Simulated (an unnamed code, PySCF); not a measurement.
# How long does CCSD(T) take for C2H4Br?

C2H4Br (SMILES C[CH+]Br) has 7 atoms, and is taken here with a charge of +1 and with spin multiplicity 1. A run at the CCSD(T)/def2-TZVPP level (166 basis functions) took 13 s in the unnamed code, on 2 threads of an Intel Xeon 6975P-C (Granite Rapids).

Neighbour distances: C–Br 1.77 Å, C–C 1.43 Å, C–H 1.09 to 1.11 Å. Single points, computed with the unnamed code. Settings: def2-TZVPP (166 functions). Each run used 2 threads of an Intel Xeon 6975P-C (Granite Rapids).

| Method | Energy (hartree) | Correlation energy (hartree) | HOMO–LUMO gap (eV) | Wall time | Notes |
| --- | --- | --- | --- | --- | --- |
| PBE-D4 | −2651.97379 | – | – | 0.85 s |  |
| r²SCAN-D4 | −2652.39888 | – | – | 1.6 s |  |
| B3LYP-D4 | −2652.50077 | – | – | 1.2 s |  |
| PBE0-D4 | −2652.06859 | – | 5.15 | 1.2 s |  |
| ωB97M-V | −2652.27072 | – | – | 3.3 s |  |
| CCSD(T) | −2650.83448 | −0.64590 | – | 13 s | 11 frozen orbitals |

With matching settings and hardware, ωB97M-V took about 2.1 times as long as r²SCAN-D4, and CCSD(T) about 8.1 times.

Another geometry was used too. Neighbour distances: C–Br 1.77 Å, C–C 1.44 Å, C–H 1.10 to 1.11 Å. Single points, computed with PySCF 2.14.0 (with in-house routines). Settings: def2-TZVP (134 functions); density fitting. Each one ran with 1 thread of an Intel Xeon 6975P-C (Granite Rapids).

| Method | Energy (hartree) | HOMO–LUMO gap (eV) |
| --- | --- | --- |
| PBE-D3(BJ) | −2651.97358 | 2.88 |
| TPSS-D3(BJ) | −2652.39580 | 3.10 |
| HF | −2650.18627 | 12.19 |
| B3LYP-D3(BJ) | −2652.50129 | 4.69 |

No ratio to PBE-D3(BJ) is drawn for TPSS-D3(BJ) or B3LYP-D3(BJ), because of different settings or a very short run.

The CCSD(T)/def2-TZVPP run was launched with `dft run in.yaml --threads 2 --pin off --events-out ev --progress --plain --max-ram 4352MiB`.

Times are wall-clock times, each measured once on a host shared with other jobs, which makes it rough. The unnamed code was a development build of December 2026, and later builds may differ in speed. Unless noted, its times include a search for a lower state from other starts. Results belong to these settings; their convergence is not shown here.
